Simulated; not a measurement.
How long does HSE06 take for Ga3AlAsP3?

The system is a periodic cell of composition Ga3AlAsP3. A run at the HSE06 level (64 atoms, 1×1×1 shifted k mesh) finished in 49 s, on one NVIDIA H100 GPU and 4 threads of an AMD EPYC 7R13 (Zen 3). Every run below took under a minute.

Cell: 64 atoms, space group P1, edges of 10.999 Å, angles of 90°, 20.79 Å³ per atom. Single point with forces, populations and analysis of states, computed with an electronic-structure code. Settings: plane waves to 420 eV with PAW; a 1×1×1 shifted k mesh; no spin polarisation; symmetry off. HSE06 took 49 s on one NVIDIA H100 GPU and 4 threads of an AMD EPYC 7R13 (Zen 3). Result: gap 2.71 eV, largest force 0.094 eV/Å.

Starting cell: 64 atoms, space group P1, edges of 10.995 Å, angles of 90°, 20.77 Å³ per atom. Relaxation of the atoms and part of the cell, computed with an electronic-structure code. Further output: populations. Settings: plane waves to 420 eV with PAW; a 1×1×1 shifted k mesh; no spin polarisation; symmetry off. PBEsol took 10 s on one NVIDIA H100 GPU and 4 threads of an AMD EPYC 7R13 (Zen 3). Result: relaxed volume 20.79 Å³/atom, gap 1.86 eV.

The HSE06 run was launched with:
    dft run in.yaml --threads 4 --pin off --max-ram 42750MiB --runs-dir r --events-out ev --progress --plain --backend cuda --devices 0, --max-vram 37GiB

Each time is the wall time of a single run on a shared host, where other jobs can slow it. Other jobs may have used the GPU too. The program was a development build of December 2026, and later builds may differ in speed. Gaps are read on the k mesh, which can miss the band edges. The results hold for the settings shown, and need not be converged.
